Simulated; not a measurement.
# What r²SCAN and CCSD(T) cost for C3H7ClMgO

C3H7ClMgO (SMILES CC(C)[O][Mg][Cl]) has 13 atoms, and is taken here as neutral and with spin multiplicity 3, which need not be its ground state. A run at the CCSD(T)/def2-SVP level (127 basis functions) needed 2.5 min, on 2 threads of an Intel Xeon Platinum 8375C (Ice Lake). Every run below took under five minutes.

Neighbour distances include: Mg–Cl 2.33 Å, Mg–O 2.00 Å, C–O 1.38 Å, C–C 1.52 to 1.54 Å. Single points, run with an electronic-structure code. Settings: unrestricted. Hardware for each run: 2 threads of an Intel Xeon Platinum 8375C (Ice Lake).

| Method | Basis | Energy (hartree) | Correlation energy (hartree) | Wall time | Notes |
| --- | --- | --- | --- | --- | --- |
| MP2 | def2-TZVPP (296 functions) | −852.86500 | −1.09335 | 45 s | 10 frozen orbitals |
| CCSD(T) | def2-SVP (127 functions) | −852.15613 | −0.82780 | 2.5 min | 10 frozen orbitals |

No cost ratio is given, since the runs differ in settings.

Another geometry was used too. Neighbour distances include: Mg–Cl 2.18 Å, Mg–O 1.75 Å, C–O 1.39 Å, C–C 1.52 Å. Single points with forces, computed with an electronic-structure code. Settings: restricted open-shell. Each one ran with 4 threads of an Arm Neoverse V1.

| Method | Basis | Energy (hartree) | Dipole (D) | Wall time | Notes |
| --- | --- | --- | --- | --- | --- |
| r²SCAN-D3(BJ) | cc-pVTZ (286 functions) | −855.53349 | 6.58 | 4.0 min | scalar-relativistic |
| HSE06 | def2-TZVP (235 functions) | −853.55745 | 8.20 | 2.4 min |  |

No cost ratio is given, since the runs differ in settings.

The CCSD(T)/def2-SVP run was launched with `dft run input.yaml --threads 2 --pin off --max-ram 6090MiB --events-out events.jsonl --progress --plain --runs-dir runs`.

Times are wall-clock times, each measured once on a host shared with other jobs, which makes it rough. The times of the program are those of a development build of December 2026. Unless noted, its times include a search for a lower state from other starts. Results belong to these settings; their convergence is not shown here.
